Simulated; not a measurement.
# Timings for CBF2O: r²SCAN, MP2 and more

CBF2O (SMILES O=[C]B(F)F) has 5 atoms, and is taken here as neutral and with spin multiplicity 2. A run at the MP2/def2-TZVPP level (155 basis functions) needed 7.5 s, on 1 thread of an Arm Neoverse V1. Every run below took under a minute.

Neighbour distances: C–O 1.17 Å, B–F 1.33 Å, B–C 1.50 Å. Single points, run with an electronic-structure code. Settings: unrestricted. Each run used 1 thread of an Arm Neoverse V1.

| Method | Basis | Energy (hartree) | Correlation energy (hartree) | Dipole (D) | Wall time | Notes |
| --- | --- | --- | --- | --- | --- | --- |
| PBE0 | def2-TZVPD (194 functions) | −337.73330 | – | 0.40 | 11 s | also forces |
| MP2 | def2-TZVPP (155 functions) | −337.46562 | −0.94241 | – | 7.5 s | 5 frozen orbitals |
| CCSD(T) | def2-SVP (70 functions) | −336.86916 | −0.76456 | – | 14 s | 5 frozen orbitals |

No ratio to PBE0/def2-TZVPD is drawn for MP2/def2-TZVPP or CCSD(T)/def2-SVP, since the runs differ in settings.

Another geometry was used too. Neighbour distances: C–O 1.16 Å, B–F 1.33 Å, B–C 1.48 Å. Single point, computed with an electronic-structure code. Settings: def2-SVP (70 functions); unrestricted; no search from other starts. r²SCAN-D4 took 2.4 s on 1 thread of an Arm Neoverse V1. Result: energy −337.51739 hartree.

The MP2/def2-TZVPP run was launched with `dft run input.yaml --threads 1 --pin off --max-ram 2610MiB --events-out events.jsonl --progress --plain --runs-dir runs`.

Times are wall-clock times, each measured once on a shared host, where other jobs can slow it. The times of the program are those of a development build of December 2026. Unless noted, its times include a search for a lower state from other starts. Results belong to these settings; their convergence is not shown here.
